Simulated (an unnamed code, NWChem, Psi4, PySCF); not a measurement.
# What PBE and CCSD(T) cost for C3H4

C3H4 has 7 atoms, and is taken here with a charge of +1 and with spin multiplicity 2. A run at the CCSD(T)/def2-SVPD level (92 basis functions) finished in 53 s in the unnamed code, on 1 thread of an Intel Xeon 6975P-C (Granite Rapids).

Neighbour distances: C–C 1.20 to 1.45 Å, C–H 1.06 to 1.09 Å. Single points, computed with the unnamed code. Settings: def2-SVPD (92 functions); unrestricted. Hardware for each run: 1 thread of an Intel Xeon 6975P-C (Granite Rapids).

| Method | Energy (hartree) | Correlation energy (hartree) | Wall time | Notes |
| --- | --- | --- | --- | --- |
| BLYP | −116.14193 | – | 33 s |  |
| PBE | −116.03091 | – | 33 s |  |
| r²SCAN | −116.11539 | – | 1.7 min |  |
| HF | −115.44898 | – | 16 s |  |
| B3LYP | −116.19598 | – | 59 s |  |
| PBE0 | −116.04411 | – | 67 s |  |
| ωB97M-V | −116.12729 | – | 6.6 min |  |
| B2PLYP | −116.05989 | – | 75 s | 3 frozen orbitals |
| MP2 | −115.80445 | −0.35547 | 21 s | 3 frozen orbitals |
| RPA@PBE | −116.04576 | −0.62940 | 41 s | 3 frozen orbitals |
| CCSD(T) | −115.85704 | −0.40807 | 53 s | 3 frozen orbitals |

No ratio to PBE is drawn for the higher levels, because of different settings or searches for a lower state. MP2 gives 87 % of the correlation energy of CCSD(T).

The geometry is the same as above. Single points, run with Psi4 1.11. Settings: def2-SVPD (92 functions); unrestricted.

| Method | Energy (hartree) | Correlation energy (hartree) | Hardware | Notes |
| --- | --- | --- | --- | --- |
| PBE | −116.03091 | – | 1 thread, AMD EPYC 9R45 (Zen 5) |  |
| r²SCAN | −116.11539 | – | 1 thread, AMD EPYC 9R45 (Zen 5) |  |
| HF | −115.44898 | – | 1 thread, AMD EPYC 7R43 (Zen 3) |  |
| HSE06 | −116.05498 | – | 1 thread, Intel Xeon at 2.7 GHz | also forces |
| DSD-PBEP86 | −115.92657 | – | 1 thread, AMD EPYC 7B13 (Zen 3) | 3 frozen orbitals; density fitting for correlation |
| MP2 | −115.80445 | −0.35547 | 1 thread, AMD EPYC 7R43 (Zen 3) | 3 frozen orbitals |
| MP3 | −115.83760 | −0.38862 | 1 thread, AMD EPYC 7B13 (Zen 3) | 3 frozen orbitals |
| CCSD(T) | −115.85704 | −0.40807 | 1 thread, AMD EPYC 7R43 (Zen 3) | 3 frozen orbitals |

No ratio to PBE is drawn for the higher levels, since the runs differ in hardware or settings. MP2 gives 87 % of the correlation energy of CCSD(T).

The geometry is the same as above. Single points, run with PySCF 2.14.0. Settings: unrestricted.

| Method | Basis | Energy (hartree) | Correlation energy (hartree) | Hardware | Notes |
| --- | --- | --- | --- | --- | --- |
| PBE | def2-SVPD (92 functions) | −116.03091 | – | 1 thread, Arm Neoverse V2 |  |
| M06-L | def2-SVPD (92 functions) | −116.17742 | – | 1 thread, Arm Neoverse V2 |  |
| B3LYP | def2-SVPD (92 functions) | −116.19598 | – | 1 thread, Arm Neoverse V2 |  |
| B2PLYP | def2-SVPD (92 functions) | −116.05989 | – | 1 thread, Arm Neoverse V2 | 3 frozen orbitals |
| MP2 | def2-SVP (62 functions) | −115.78892 | −0.34378 | 1 thread, Arm Neoverse V1 | 3 frozen orbitals |
| CCSD(T) | def2-SVPD (92 functions) | −115.85704 | −0.40807 | 1 thread, Arm Neoverse V2 | 3 frozen orbitals |

The geometry is the same as above. Single points, run with NWChem 7.3.0. Settings: def2-SVPD (92 functions); unrestricted. Hardware for each run: 1 thread of an Intel Xeon 6975P-C (Granite Rapids).

| Method | Energy (hartree) | Correlation energy (hartree) | Notes |
| --- | --- | --- | --- |
| SVWN5 | −115.07955 | – |  |
| r²SCAN | −116.11539 | – |  |
| HF | −115.44898 | – |  |
| PBE0 | −116.04411 | – |  |
| MP2 | −115.80445 | −0.35547 | 3 frozen orbitals |

The CCSD(T)/def2-SVPD (unnamed code) run was launched with `dft run in.yaml --threads 1 --pin off --max-ram 3480MiB --events-out events.jsonl --progress --plain --runs-dir runs`.

Times are wall-clock times, each measured once on a shared host, where other jobs can slow it. The unnamed code was a development build of December 2026, and later builds may differ in speed. Unless noted, its times include a search for a lower state from other starts. The results hold for the settings shown, and need not be converged.
